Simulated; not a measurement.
In20As20H2S: results and run times by method

The system is a slab of composition In20As20H2S. A run at the HSE06-D3(BJ) level (43 atoms, 2×2×1 k mesh) finished in 2.1 min, on one NVIDIA H100 GPU and 2 threads of an AMD EPYC 7R13 (Zen 3).

Cell: 43 atoms, edges of 8.567, 12.116 and 24.067 Å, angles of 90°. Single points, run with an electronic-structure code. Settings: a 2×2×1 k mesh; no spin polarisation. Hardware for each run: one NVIDIA H100 GPU and 2 threads of an AMD EPYC 7R13 (Zen 3).

Method        Basis        Gap (eV)  Largest force (eV/Å)  Wall time  Notes
PBE           PAW, 420 eV  0.30      1.237                 3.7 s      also forces
PBEsol        PAW, 420 eV  0.26      1.209                 3.5 s      also forces
r²SCAN        PAW, 500 eV  0.54      1.242                 6.4 s      also forces
HSE06-D3(BJ)  PAW, 420 eV  0.82      –                     2.1 min

No ratio to PBE is drawn for r²SCAN or HSE06-D3(BJ), since the runs differ in settings. The gap is 0.52 eV wider with HSE06-D3(BJ) than with PBE. The forces show that the atoms are well away from equilibrium.

Times are wall-clock times, each measured once on a shared host, where other jobs can slow it. Other jobs may have used the GPU too. The times of the program are those of a development build of December 2026. Gaps lie between the cell's highest filled and lowest empty level on the k mesh. Results belong to these settings; their convergence is not shown here.
